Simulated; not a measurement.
How long does r²SCAN take for C4H9BrOSi?

C4H9BrOSi (SMILES CCC(Br)=CO[SiH3]) has 16 atoms, and is taken here as neutral and with spin multiplicity 1. A run at the r²SCAN-D4/def2-SVP level (165 basis functions) took 2.7 s, on 4 threads of an Arm Neoverse V1.

Neighbour distances include: C–Br 1.91 Å, Si–O 1.63 Å, C–O 1.34 Å, C–C 1.33 to 1.52 Å. Single points, run with an electronic-structure code. Hardware for each run: 4 threads of an Arm Neoverse V1.

Method     Basis                     Energy (hartree)  Wall time  Notes
r²SCAN-D4  def2-SVP (165 functions)  −3095.96793       2.7 s      no search from other starts
HF         STO-3G (61 functions)     −3058.96657       0.30 s

No ratio is drawn from the two times, since the runs differ in settings.

The r²SCAN-D4/def2-SVP run was launched with:
    dft run input.yaml --threads 4 --pin off --max-ram 7830MiB --events-out events.jsonl --progress --plain --runs-dir runs

Each time is the wall time of a single run on a shared host, where other jobs can slow it. The times of the program are those of a development build of December 2026. Unless noted, its times include a search for a lower state from other starts. Results belong to these settings; their convergence is not shown here.
